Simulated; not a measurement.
# What PBE0 and B3LYP cost for C2H2ClFS

C2H2ClFS (SMILES C#CS.FCl) has 7 atoms, and is taken here as neutral and with spin multiplicity 1. A run at the B3LYP/aug-cc-pVDZ level (141 basis functions) needed 11 s, on 1 thread of an Intel Xeon at 2.5 GHz (Skylake/Cascade Lake). Every run below took under a minute.

Neighbour distances include: Cl–F 1.68 Å, C–S 1.70 Å, C–C 1.20 Å, S–H 1.34 Å. No bond of normal length joins ClF and C2H2S, which come within 3.35 Å. Single points, computed with an electronic-structure code. Settings: aug-cc-pVDZ (141 functions). Each one ran with 1 thread of an Intel Xeon at 2.5 GHz (Skylake/Cascade Lake).
- B3LYP: 11 s; energy −1035.54070 hartree
- PBE0-D3(BJ): 11 s; energy −1035.02928 hartree
- ωB97M-V: 25 s; energy −1035.41057 hartree

The B3LYP run was launched with `dft run job.yaml --threads 1 --pin off --max-ram 2610MiB --events-out events.jsonl --progress --plain --runs-dir runs`.

Each time is the wall time of a single run on a shared host, where other jobs can slow it. The program was a development build of December 2026, and later builds may differ in speed. Unless noted, its times include a search for a lower state from other starts. Results belong to these settings; their convergence is not shown here.
